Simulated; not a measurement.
# The cost of calculations on C5H6F2Si

C5H6F2Si (SMILES CC1=CC(F)=C[SiH]1F) has 14 atoms, and is taken here as neutral and with spin multiplicity 1. A run at the CCSD(T)/def2-SVP level (146 basis functions) finished in 36 s, on 4 threads of an Arm Neoverse V1.

Neighbour distances include: Si–F 1.64 Å, Si–C 1.86 to 1.90 Å, C–F 1.34 Å, C–C 1.36 to 1.49 Å. Single points, computed with an electronic-structure code. Hardware for each run: 4 threads of an Arm Neoverse V1.
- MP2 (def2-TZVPP, 343 functions; 12 frozen orbitals): 11 s; energy −682.25561 hartree, correlation energy −1.40648 hartree
- CCSD(T) (def2-SVP, 146 functions; 12 frozen orbitals): 36 s; energy −681.48283 hartree, correlation energy −1.20680 hartree

No cost ratio is given, since the runs differ in settings.

Another geometry was used too. Neighbour distances include: Si–F 1.62 Å, Si–C 1.88 to 1.90 Å, C–F 1.35 Å, C–C 1.34 to 1.49 Å. Single point, run with an electronic-structure code. Settings: def2-SVP (146 functions); no search from other starts. r²SCAN-D4 took 2.0 s on 4 threads of an Arm Neoverse V1. Result: energy −682.73357 hartree.

The CCSD(T)/def2-SVP run was launched with `dft run input.yaml --threads 4 --pin off --max-ram 7830MiB --events-out events.jsonl --progress --plain --runs-dir runs`.

Each time is the wall time of a single run on a shared host, where other jobs can slow it. The program was a development build of December 2026, and later builds may differ in speed. Unless noted, its times include a search for a lower state from other starts. Results belong to these settings; their convergence is not shown here.
